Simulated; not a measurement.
AlSiH3O2 at 11 levels of theory: results, times and hardware

AlSiH3O2 (SMILES [OH][Al]1[O][SiH2]1) has 7 atoms, and is taken here as neutral and with spin multiplicity 1. A run at the CCSD(T)/def2-TZVPP level (188 basis functions) needed 14 s, on 2 threads of an Intel Xeon 6975P-C (Granite Rapids). Every run below took under a minute.

Neighbour distances include: Al–Si 2.27 Å, Si–O 1.68 Å, Al–O 1.68 to 1.73 Å, Si–H 1.49 Å. Single points, run with an electronic-structure code. Each run used 2 threads of an Intel Xeon 6975P-C (Granite Rapids).

Method        Basis                       Energy (hartree)  Correlation energy (hartree)  HOMO–LUMO gap (eV)  Dipole (D)  Wall time  Notes
LDA           def2-TZVPP (188 functions)  −681.06042        –                             2.81                –           0.70 s
revPBE-D4     def2-TZVPP (188 functions)  −684.19755        –                             2.95                –           1.0 s
B97M-V        def2-TZVPP (188 functions)  −684.17092        –                             3.26                –           3.7 s
r²SCAN-D4     def2-TZVPP (188 functions)  −684.22754        –                             3.38                2.55        2.2 s      also forces
CAM-B3LYP-D4  def2-TZVPP (188 functions)  −684.31946        –                             6.95                –           1.7 s
HSE06-D4      def2-TZVPP (188 functions)  −683.93537        –                             3.99                –           1.7 s
PBE0-D4       def2-TZVPP (188 functions)  −683.95475        –                             4.75                –           1.5 s
PBE-QIDH      def2-TZVPP (188 functions)  −683.75800        –                             –                   –           3.0 s      12 frozen orbitals
MP2           def2-QZVPP (344 functions)  −683.24434        −0.72181                      –                   –           8.0 s      12 frozen orbitals
RPA@PBE       def2-TZVPP (188 functions)  −683.51536        −1.07310                      –                   –           3.8 s      12 frozen orbitals
CCSD(T)       def2-TZVPP (188 functions)  −683.21337        −0.71472                      –                   –           14 s       12 frozen orbitals

On like hardware and at like settings, PBE-QIDH/def2-TZVPP took about 3.0 times as long as revPBE-D4/def2-TZVPP, RPA@PBE/def2-TZVPP about 3.8 times and CCSD(T)/def2-TZVPP about 14 times. No ratio to revPBE-D4/def2-TZVPP is drawn for r²SCAN-D4/def2-TZVPP or MP2/def2-QZVPP, since the runs differ in settings.

The CCSD(T)/def2-TZVPP run was launched with:
    dft run in.yaml --threads 2 --pin off --events-out ev --progress --plain --max-ram 4352MiB

Times are wall-clock times, each measured once on a shared host, where other jobs can slow it. The program was a development build of December 2026, and later builds may differ in speed. Unless noted, its times include a search for a lower state from other starts. The results hold for the settings shown, and need not be converged.
